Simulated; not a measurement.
# Timings for CH4B5F3: PBE, RPA@PBE and more

CH4B5F3 has 13 atoms, and is taken here with a charge of −2 and with spin multiplicity 1. A run at the RPA@PBE/def2-SVPD level (221 basis functions) took 7.0 s, on 4 threads of an Arm Neoverse V2, building on an earlier run.

Neighbour distances: C–F 1.38 to 1.39 Å, B–C 1.59 Å, B–B 1.67 to 1.83 Å, B–H 1.22 to 1.23 Å. Single points, run with an electronic-structure code. Settings: no search from other starts. Each one ran with 4 threads of an Arm Neoverse V2.

| Method | Basis | Energy (hartree) | Correlation energy (hartree) | HOMO–LUMO gap (eV) | Wall time | Notes |
| --- | --- | --- | --- | --- | --- | --- |
| PBE-D4 | def2-TZVPD (378 functions) | −463.91574 | – | 1.50 | 6.5 s | started from an earlier run; also forces |
| r²SCAN-D4 | def2-TZVPD (378 functions) | −464.20998 | – | 2.01 | 10 s | started from an earlier run |
| HF | STO-3G (49 functions) | −455.28888 | – | 14.47 | 0.20 s |  |
| BHLYP-D4 | def2-TZVPD (378 functions) | −464.21295 | – | 3.70 | 9.0 s | started from an earlier run |
| PBE0-D4 | def2-TZVPD (378 functions) | −463.93648 | – | 2.73 | 10 s | started from an earlier run |
| ωB97M-V | def2-TZVPD (378 functions) | −464.27747 | – | 5.04 | 25 s | started from an earlier run |
| MP2 | def2-SVPD (221 functions) | −462.66305 | −1.23856 | – | 3.7 s | 9 frozen orbitals; started from an earlier run |
| RPA@PBE | def2-SVPD (221 functions) | −463.24862 | −1.90182 | – | 7.0 s | 9 frozen orbitals; started from an earlier run |

No ratio to PBE-D4/def2-TZVPD is drawn for the higher levels, since the runs differ in settings. The highest filled level lies above zero in at least one run, where the extra charge is then held only by the finite basis.

The RPA@PBE/def2-SVPD run was launched with `dft run in.yaml --threads 4 --pin off --events-out ev --progress --plain --max-ram 4787MiB`.

Each time is the wall time of a single run on a host shared with other jobs, which makes it rough. The times of the program are those of a development build of December 2026. The results hold for the settings shown, and need not be converged.
